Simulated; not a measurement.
# Timings for GdCo3B2: PBE, PBE0 and more

The system is a crystal of composition GdCo3B2. A run at the PBE0-D4 level (6 atoms, 4×4×6 k mesh) finished in 1.9 min, on 8 threads of an Arm Neoverse V1, building on an earlier run. Every run below took under five minutes.

Starting cell: 6 atoms, space group P6/mmm, edges of 5.076, 5.076 and 3.029 Å, angles of 90°, 90° and 120°, 11.26 Å³ per atom. Relaxations of cell and atoms, run with an electronic-structure code. Further output: populations. Settings: spin-polarised.
- PBE (plane waves to 420 eV with PAW; 6×6×10 mesh): 25 s on 4 threads of an Intel Xeon Gold 6455B (Sapphire Rapids); relaxed volume 10.98 Å³/atom, no gap, net moment 6.97 μB
- PBEsol (plane waves to 420 eV with PAW; 6×6×6 mesh): 12 s on 8 threads of an AMD EPYC 7R43 (Zen 3); relaxed volume 10.58 Å³/atom, no gap, net moment 6.92 μB
- r²SCAN (plane waves to 500 eV with PAW; 6×6×6 mesh): 13 s on 8 threads of an AMD EPYC 9R45 (Zen 5); relaxed volume 10.78 Å³/atom, no gap, net moment 7.82 μB

No ratio to PBE is drawn for r²SCAN, since the runs differ in hardware and settings.

Another cell: 6 atoms, space group P6/mmm, edges of 5.049, 5.049 and 3.031 Å, angles of 90°, 90° and 120°, 11.15 Å³ per atom. Single points with forces, stress, populations and fields on a grid, run with an electronic-structure code. Settings: plane waves to 420 eV with PAW; a 4×4×6 k mesh; spin-polarised. Hardware for each run: 8 threads of an Arm Neoverse V1.
- PBE: 3.4 s; no gap, pressure −3.2 GPa, net moment 6.89 μB
- PBE0-D4 (started from an earlier run; also DOS): 1.9 min; no gap, pressure −11.2 GPa, net moment 6.06 μB

No cost ratio is given, since the runs differ in settings.

The PBE0-D4 run was launched with `dft run input.yaml --threads 8 --pin off --max-ram 12288MiB --backend cpu --events-out ev --progress --plain --runs-dir out`.

Times are wall-clock times, each measured once on a host shared with other jobs, which makes it rough. The program was a development build of December 2026, and later builds may differ in speed. With spin, its times can include a search for a lower state. Some runs may not have reached the lowest state. Results belong to these settings; their convergence is not shown here.
